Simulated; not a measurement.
CH3NS at 4 levels of theory: results, times and hardware

CH3NS (SMILES N[CH][S-]) has 6 atoms, and is taken here with a charge of −1 and with spin multiplicity 2. A run at the CCSD(T)/def2-SVPD level (91 basis functions) needed 11 s, on 2 threads of an Arm Neoverse V1. Every run below took under a minute.

Neighbour distances: C–S 1.73 Å, C–N 1.44 Å, N–H 1.02 to 1.03 Å, C–H 1.10 Å. Single points, computed with an electronic-structure code. Settings: unrestricted. Each one ran with 2 threads of an Arm Neoverse V1.

Method   Basis                        Energy (hartree)  Correlation energy (hartree)  Wall time  Notes
PBE0     def2-TZVPD (147 functions)   −492.63929        –                             3.6 s      also forces
MP2      def2-TZVPPD (176 functions)  −492.16487        −0.55287                      4.5 s      7 frozen orbitals
CCSD(T)  def2-SVPD (91 functions)     −491.88727        −0.50949                      11 s       7 frozen orbitals

No ratio to PBE0/def2-TZVPD is drawn for MP2/def2-TZVPPD or CCSD(T)/def2-SVPD, since the runs differ in settings. The highest filled level lies above zero in at least one run, where the extra charge is then held only by the finite basis.

Another geometry was used too. Neighbour distances: C–S 1.71 Å, C–N 1.44 Å, N–H 1.02 to 1.03 Å, C–H 1.09 Å. Single point, run with an electronic-structure code. Settings: def2-SVPD (91 functions); unrestricted; no search from other starts. r²SCAN-D4 took 2.1 s on 2 threads of an Arm Neoverse V1. Result: energy −492.57651 hartree.

The CCSD(T)/def2-SVPD run was launched with:
    dft run input.yaml --threads 2 --pin off --max-ram 4350MiB --events-out events.jsonl --progress --plain --runs-dir runs

Times are wall-clock times, each measured once on a host shared with other jobs, which makes it rough. The times of the program are those of a development build of December 2026. Unless noted, its times include a search for a lower state from other starts. The results hold for the settings shown, and need not be converged.
